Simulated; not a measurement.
# CHGeO2: results and run times by method

CHGeO2 (SMILES [O]1[CH]2[O][Ge+]12) has 5 atoms, and is taken here with a charge of +1 and with spin multiplicity 1. A run at the CCSD(T)/def2-TZVPP level (155 basis functions) needed 57 s, on 1 thread of an Arm Neoverse V2. Every run below took under a minute.

Neighbour distances: Ge–O 2.01 Å, Ge–C 2.36 Å, C–O 1.29 Å, C–H 1.11 Å. Single points, computed with an electronic-structure code. Each one ran with 1 thread of an Arm Neoverse V2.
- PBE0 (def2-TZVPD, 180 functions; also forces): 6.6 s; energy −2265.50832 hartree, HOMO–LUMO gap 5.77 eV
- CCSD(T) (def2-TZVPP, 155 functions; 12 frozen orbitals): 57 s; energy −2264.23683 hartree, correlation energy −0.85107 hartree

No ratio is drawn from the two times, since the runs differ in settings.

Another geometry was used too. Neighbour distances: Ge–O 2.01 Å, Ge–C 2.37 Å, C–O 1.27 Å, C–H 1.10 Å. Single point, computed with an electronic-structure code. Settings: def2-SVP (79 functions); no search from other starts. r²SCAN-D4 took 1.5 s on 1 thread of an Arm Neoverse V2. Result: energy −2265.37945 hartree.

The CCSD(T)/def2-TZVPP run was launched with `dft run input.yaml --threads 1 --pin off --max-ram 2610MiB --events-out events.jsonl --progress --plain --runs-dir runs`.

Each time is the wall time of a single run on a host shared with other jobs, which makes it rough. The program was a development build of December 2026, and later builds may differ in speed. Unless noted, its times include a search for a lower state from other starts. The results hold for the settings shown, and need not be converged.
